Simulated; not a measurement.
# How long does PBE0 take for Ga7?

Ga7 has 7 atoms, and is taken here with a charge of +1 and with spin multiplicity 3, which need not be its ground state. A run at the PBE0-D4/def2-SVP level (224 basis functions) needed 45 s, on 4 threads of an Arm Neoverse V2. Every run below took under five minutes.

Neighbour distances: Ga–Ga 2.52 to 2.88 Å. Single points, run with an electronic-structure code. Settings: def2-SVP (224 functions); unrestricted; no search from other starts. Hardware for each run: 4 threads of an Arm Neoverse V2.

| Method | Energy (hartree) | Wall time | Notes |
| --- | --- | --- | --- |
| PBE-D4 | −13470.15639 | 19 s | started from an earlier run |
| B97M-V | −13469.55633 | 71 s | started from an earlier run |
| PBE0-D4 | −13470.39310 | 45 s |  |

No ratio to PBE-D4 is drawn for B97M-V or PBE0-D4, because of different settings or a start from an earlier run.

The PBE0-D4 run was launched with `dft run in.yaml --threads 4 --pin off --events-out ev --progress --plain --max-ram 6963MiB`.

Times are wall-clock times, each measured once on a shared host, where other jobs can slow it. The program was a development build of December 2026, and later builds may differ in speed. The results hold for the settings shown, and need not be converged.
